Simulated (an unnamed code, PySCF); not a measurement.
# C2H10AlNO: results and run times by method

C2H10AlNO (SMILES CC[O][AlH2-][NH3+]) has 15 atoms, and is taken here as neutral and with spin multiplicity 1. An NMR calculation at the B3LYP/pcSseg-1 level (142 basis functions) needed 12 s in PySCF, on 1 thread of an Arm Neoverse V2.

Neighbour distances include: Al–O 1.74 Å, Al–N 2.05 Å, C–O 1.39 Å, C–C 1.52 Å. NMR calculations, computed with PySCF 2.14.0 (with in-house routines). Settings: pcSseg-1 (142 functions); density fitting. Hardware for each run: 1 thread of an Arm Neoverse V2.

| Method | Mean C shielding (ppm) | Mean H shielding (ppm) | HOMO–LUMO gap (eV) | Wall time |
| --- | --- | --- | --- | --- |
| KT3 | 137.8 | 28.84 | 4.50 | 16 s |
| PBE | 134.7 | 28.65 | 4.56 | 16 s |
| B3LYP | 134.7 | 28.89 | 6.29 | 12 s |
| LC-ωPBE | 147.2 | 28.88 | 11.78 | 18 s |
| PBE0 | 141.2 | 28.77 | 6.86 | 9.8 s |

At the same numerical settings on the same kind of machine, B3LYP took about 0.75 times as long as PBE. A ratio under one can come from fewer iterations or a quieter host. No ratio to PBE is drawn for LC-ωPBE or PBE0, because of possibly different loads on the hosts.

Another geometry was used too. Neighbour distances include: Al–O 1.66 Å, Al–N 2.09 Å, C–O 1.39 Å, C–C 1.52 Å. Single point, run with the unnamed code. Settings: def2-SVP (124 functions); no search from other starts; r²SCAN-D4 on 2 threads of an Arm Neoverse V2. Result: energy −454.31055 hartree, HOMO–LUMO gap 5.81 eV.

The r²SCAN-D4/def2-SVP run was launched with `dft run input.yaml --threads 2 --pin off --max-ram 5220MiB --events-out events.jsonl --progress --plain --runs-dir runs`.

Times are wall-clock times, each measured once on a host shared with other jobs, which makes it rough. The unnamed code was a development build of December 2026. Results belong to these settings; their convergence is not shown here.
